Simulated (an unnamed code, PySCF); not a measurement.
# How long does CCSD(T) take for Si3H7OBr?

Si3H7OBr (SMILES O[SiH2][SiH2][SiH2]Br) has 12 atoms, and is taken here as neutral and with spin multiplicity 1. A run at the CCSD(T)/def2-SVP level (135 basis functions) took 57 s in the unnamed code, on 2 threads of an AMD EPYC (Zen 3).

Neighbour distances include: Si–Br 2.24 Å, Si–Si 2.34 Å, Si–O 1.67 Å, Si–H 1.49 to 1.50 Å. NMR calculations, run with PySCF 2.14.0 (with in-house routines). Settings: pcSseg-1 (165 functions); density fitting. Each one ran with 1 thread of an Arm Neoverse V1.

| Method | Mean H shielding (ppm) | HOMO–LUMO gap (eV) |
| --- | --- | --- |
| LDA | 26.27 | 5.01 |
| PBE | 26.87 | 5.15 |
| B3LYP | 27.27 | 6.74 |
| BHandHLYP | 27.45 | 9.05 |
| PBE0 | 27.07 | 7.11 |

On like hardware and at like settings, PBE0 took about as long as PBE.

Another geometry was used too. Neighbour distances include: Si–Br 2.26 Å, Si–Si 2.35 Å, Si–O 1.68 Å, Si–H 1.49 to 1.50 Å. Single points, computed with the unnamed code. Each run used 2 threads of an AMD EPYC (Zen 3).

| Method | Basis | Energy (hartree) | Correlation energy (hartree) | Wall time | Notes |
| --- | --- | --- | --- | --- | --- |
| MP2 | def2-TZVPP (303 functions) | −3519.19836 | −0.88666 | 38 s | 25 frozen orbitals |
| CCSD(T) | def2-SVP (135 functions) | −3518.37759 | −0.79273 | 57 s | 25 frozen orbitals |

No cost ratio is given, since the runs differ in settings.

Another geometry was used too. Neighbour distances include: Si–Br 2.24 Å, Si–Si 2.31 to 2.32 Å, Si–O 1.63 Å, Si–H 1.46 to 1.47 Å. Single point, run with the unnamed code. Settings: def2-SVP (135 functions); no search from other starts. r²SCAN-D4 took 9.3 s on 2 threads of an AMD EPYC (Zen 3). Result: energy −3521.36454 hartree, HOMO–LUMO gap 5.45 eV.

The CCSD(T)/def2-SVP run was launched with `dft run input.yaml --threads 2 --pin off --max-ram 5220MiB --events-out events.jsonl --progress --plain --runs-dir runs`.

Each time is the wall time of a single run on a shared host, where other jobs can slow it. The unnamed code was a development build of December 2026, and later builds may differ in speed. Unless noted, its times include a search for a lower state from other starts. Results belong to these settings; their convergence is not shown here.
